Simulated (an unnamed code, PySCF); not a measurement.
# The cost of calculations on C4H3P

C4H3P (SMILES C#CCC#P) has 8 atoms, and is taken here as neutral and with spin multiplicity 1.

Neighbour distances: C–P 1.55 Å, C–C 1.20 to 1.45 Å, C–H 1.05 to 1.10 Å. Single points, run with the unnamed code. Each run used 1 thread of an Intel Xeon at 2.5 GHz (Skylake/Cascade Lake).

| Method | Basis | Energy (hartree) | Wall time | Notes |
| --- | --- | --- | --- | --- |
| r²SCAN-D4 | def2-SVP (89 functions) | −495.10885 | 3.9 s | no search from other starts |
| HF | STO-3G (32 functions) | −488.09893 | 0.54 s |  |

No cost ratio is given, since the runs differ in settings.

Another geometry was used too. Neighbour distances: C–P 1.58 Å, C–C 1.23 to 1.48 Å, C–H 1.03 to 1.12 Å. TDDFT calculation with polarisability and fields on a grid, computed with PySCF 2.14.0 (with in-house routines). Settings: def2-SVPD (128 functions); density fitting; B3LYP (5 singlets and 2 triplets). Result: lowest singlet excitation 4.19 eV, HOMO–LUMO gap 5.71 eV.

The r²SCAN-D4/def2-SVP run was launched with `dft run input.yaml --threads 1 --pin off --max-ram 2610MiB --events-out events.jsonl --progress --plain --runs-dir runs`.

Each time is the wall time of a single run on a shared host, where other jobs can slow it. The unnamed code was a development build of December 2026, and later builds may differ in speed. Unless noted, its times include a search for a lower state from other starts. The results hold for the settings shown, and need not be converged.
